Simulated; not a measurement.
# SiN2H7: results and run times by method

SiN2H7 (SMILES [NH3+]N[SiH3]) has 10 atoms, and is taken here with a charge of +1 and with spin multiplicity 1. A run at the r²SCAN-D4/def2-SVP level (81 basis functions) needed 4.5 s, on 1 thread of an AMD EPYC (Zen 3). Every run below took under ten seconds.

Neighbour distances: Si–N 1.78 Å, N–N 1.42 Å, Si–H 1.45 to 1.47 Å, N–H 1.01 to 1.04 Å. Single points, computed with an electronic-structure code. Hardware for each run: 1 thread of an AMD EPYC (Zen 3).
- r²SCAN-D4 (def2-SVP, 81 functions; no search from other starts): 4.5 s; energy −402.64616 hartree, HOMO–LUMO gap 6.42 eV
- HF (STO-3G, 26 functions): 0.37 s; energy −396.96345 hartree

No ratio is drawn from the two times, since the runs differ in settings.

The r²SCAN-D4/def2-SVP run was launched with `dft run input.yaml --threads 1 --pin off --max-ram 2610MiB --events-out events.jsonl --progress --plain --runs-dir runs`.

Times are wall-clock times, each measured once on a host shared with other jobs, which makes it rough. The times of the program are those of a development build of December 2026. Unless noted, its times include a search for a lower state from other starts. The results hold for the settings shown, and need not be converged.
